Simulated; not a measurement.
# Timings for CH6AlLiSi: PBE, CCSD(T) and more

CH6AlLiSi has 10 atoms, and is taken here as neutral and with spin multiplicity 1. A run at the CCSD(T)/def2-TZVPP level (218 basis functions) finished in 61 s, on 2 threads of an Arm Neoverse V1.

Neighbour distances include: Si–C 1.81 Å, Al–C 1.86 Å, Li–Si 2.47 Å, Li–Al 2.47 Å. Single points, computed with an electronic-structure code. Settings: def2-TZVPP (218 functions). Each one ran with 2 threads of an Arm Neoverse V1.
- PBE-D4: 2.8 s; energy −580.80725 hartree
- r²SCAN-D4: 6.5 s; energy −581.09569 hartree
- B3LYP-D4: 4.0 s; energy −581.25074 hartree
- PBE0-D4: 4.2 s; energy −580.87347 hartree, HOMO–LUMO gap 4.79 eV
- ωB97M-V: 14 s; energy −581.09760 hartree
- CCSD(T) (11 frozen orbitals): 61 s; energy −580.18599 hartree, correlation energy −0.50709 hartree

On like hardware and at like settings, r²SCAN-D4 took about 2.3 times as long as PBE-D4, ωB97M-V about 4.8 times and CCSD(T) about 22 times.

The CCSD(T) run was launched with `dft run in.yaml --threads 2 --pin off --events-out ev --progress --plain --max-ram 4352MiB`.

Times are wall-clock times, each measured once on a host shared with other jobs, which makes it rough. The program was a development build of December 2026, and later builds may differ in speed. Unless noted, its times include a search for a lower state from other starts. Results belong to these settings; their convergence is not shown here.
